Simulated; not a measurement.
# Ta23BO60 at 3 levels of theory: results, times and hardware

The system is a supercell of composition Ta23BO60. A run at the HSE06 level (84 atoms, 1×1×1 k mesh) needed 68 s, on one NVIDIA H100 GPU and 4 threads of an AMD EPYC 7R13 (Zen 3), building on an earlier run. Every run below took under five minutes.

Cell: 84 atoms, edges of 13.272, 13.272 and 10.709 Å, angles of 90°, 90° and 50.9°, 17.42 Å³ per atom. Single points with forces, computed with an electronic-structure code. Settings: a 1×1×1 k mesh; spin-polarised; total moment held. Each one ran with one NVIDIA H100 GPU and 4 threads of an AMD EPYC 7R13 (Zen 3).

| Method | Basis | Gap (eV) | Largest force (eV/Å) | Net moment (μB) | Wall time | Notes |
| --- | --- | --- | --- | --- | --- | --- |
| PBEsol | PAW (an earlier set), 420 eV | 0.45 | 0.031 | 2.00 | 4.3 s | started from an earlier run |
| r²SCAN | PAW (an earlier set), 500 eV | 0.63 | 0.764 | 2.00 | 9.1 s |  |
| HSE06 | PAW (an earlier set), 420 eV | 1.51 | 1.848 | 2.00 | 68 s | started from an earlier run; also populations, field gradients and analysis of states |

No ratio to PBEsol is drawn for r²SCAN or HSE06, since the runs differ in settings. From PBEsol to HSE06 the gap goes from 0.45 to 1.51 eV.

Times are wall-clock times, each measured once on a shared host, where other jobs can slow it. Other jobs may have used the GPU too. The times of the program are those of a development build of December 2026. With spin, its times can include a search for a lower state. Gaps lie between the cell's highest filled and lowest empty level on the k mesh. Results belong to these settings; their convergence is not shown here.
